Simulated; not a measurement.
Timings for Zr2Cu3Si3Te: PBE and r²SCAN

The system is a crystal of composition Zr2Cu3Si3Te. A run at the r²SCAN level (9 atoms, 6×6×6 k mesh) finished in 34 s, on 1 thread of an Intel Xeon 6975P-C (Granite Rapids).

Cell: 9 atoms, space group R32, edges of 5.438 Å, angles of 79.1°, 17.01 Å³ per atom. Single points with forces and stress, computed with an electronic-structure code. Settings: a 6×6×6 k mesh; no spin polarisation. Each run used 1 thread of an Intel Xeon 6975P-C (Granite Rapids).

Method  Basis        Gap (eV)  Pressure (GPa)  Largest force (eV/Å)  Wall time  Notes
PBE     PAW, 420 eV  none      0.0             0.002                 2.8 min    also bands on a path, DOS, Bader charges, populations and fields on a grid
r²SCAN  PAW, 500 eV  none      −1.7            0.027                 34 s

No cost ratio is given, since the runs differ in settings.

The r²SCAN run was launched with:
    dft run input.yaml --threads 1 --pin off --max-ram 2560MiB --backend cpu --events-out ev --progress --plain --runs-dir out

Each time is the wall time of a single run on a host shared with other jobs, which makes it rough. The program was a development build of December 2026, and later builds may differ in speed. Results belong to these settings; their convergence is not shown here.
